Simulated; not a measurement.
# Zr8O16F: results and run times by method

The system is a supercell of composition Zr8O16F with a charge of −1 per cell. A run at the HSE06 level (25 atoms, 1×1×1 shifted k mesh) finished in 11 s, on 8 threads of an Arm Neoverse V2, building on an earlier run.

Cell: 25 atoms, edges of 7.358 Å, angles of 121°, 121° and 88.2°, 11.08 Å³ per atom. Single points with forces, run with an electronic-structure code. Settings: a 1×1×1 shifted k mesh; no spin polarisation. Hardware for each run: 8 threads of an Arm Neoverse V2.
- PBE (plane waves to 550 eV with PAW (an earlier set)): 2.2 s; gap 4.40 eV, largest force 0.007 eV/Å
- r²SCAN (plane waves to 500 eV with PAW (an earlier set)): 2.9 s; gap 4.90 eV, largest force 0.058 eV/Å
- HSE06 (plane waves to 420 eV with PAW (an earlier set); started from an earlier run; also populations and analysis of states): 11 s; gap 6.11 eV, largest force 0.138 eV/Å

No ratio to PBE is drawn for r²SCAN or HSE06, since the runs differ in settings.

The HSE06 run was launched with `dft run input.yaml --threads 8 --pin off --max-ram 18841MiB --backend cpu --events-out ev --progress --plain --runs-dir out`.

Times are wall-clock times, each measured once on a host shared with other jobs, which makes it rough. The times of the program are those of a development build of December 2026. Gaps lie between the cell's highest filled and lowest empty level on the k mesh. The 1×1×1 mesh is coarse, and a denser one would cost more. Results belong to these settings; their convergence is not shown here.
